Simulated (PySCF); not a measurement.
# What PBE and B3LYP cost for C3H5OSi

C3H5OSi (SMILES C#C[SiH-]OC) has 10 atoms, and is taken here with a charge of −1 and with spin multiplicity 1. A run at the B3LYP/6-311+G** level (148 basis functions) took 1.8 min in PySCF, on 1 thread of an Intel Xeon at 2.7 GHz.

Neighbour distances include: Si–O 1.72 Å, Si–C 1.88 Å, C–O 1.36 Å, C–C 1.21 Å. Single points with forces, run with PySCF 2.14.0. Each run used 1 thread of an Intel Xeon at 2.7 GHz.

| Method | Basis | Energy (hartree) | HOMO–LUMO gap (eV) | Wall time |
| --- | --- | --- | --- | --- |
| PBE | 6-31+G* (104 functions) | −481.60290 | 2.32 | 68 s |
| SVWN5 | 6-311+G** (148 functions) | −479.29320 | 2.46 | 69 s |
| TPSS | def2-TZVP (191 functions) | −482.14950 | 3.18 | 3.8 min |
| HF | 6-31G** (99 functions) | −480.23287 | 10.61 | 14 s |
| B3LYP | 6-311+G** (148 functions) | −482.09943 | 3.24 | 1.8 min |
| PBE0 | def2-SVP (99 functions) | −481.41110 | 4.97 | 52 s |

With matching settings and hardware, B3LYP/6-311+G** took about 1.6 times as long as SVWN5/6-311+G**. No ratio to SVWN5/6-311+G** is drawn for TPSS/def2-TZVP or PBE0/def2-SVP, since the runs differ in settings. The highest filled level lies above zero in at least one run, where the extra charge is then held only by the finite basis.

The B3LYP/6-311+G** run was launched with `OMP_NUM_THREADS=1 python input.py`.

Times are wall-clock times, each measured once on a host shared with other jobs, which makes it rough. Results belong to these settings; their convergence is not shown here.
